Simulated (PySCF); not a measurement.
# C2H4O2S at 2 levels of theory: results, times and hardware

C2H4O2S (SMILES C[S+](=O)C=O) has 9 atoms, and is taken here with a charge of +1 and with spin multiplicity 2. A run at the B3LYP-D3(BJ)/def2-TZVP level (185 basis functions) finished in 23 s in PySCF, on 1 thread of an Arm Neoverse N1. Every run below took under a minute.

Neighbour distances: S–O 1.50 Å, C–S 1.78 to 2.02 Å, C–O 1.15 Å, C–H 1.10 to 1.11 Å. Single points, run with PySCF 2.14.0 (with in-house routines). Settings: def2-TZVP (185 functions); unrestricted; density fitting. Each one ran with 1 thread of an Arm Neoverse N1.
- B3LYP-D3(BJ): 23 s; energy −627.02049 hartree
- PBE0-D3(BJ): 24 s; energy −626.60212 hartree

Times are wall-clock times, each measured once on a shared host, where other jobs can slow it. Results belong to these settings; their convergence is not shown here.
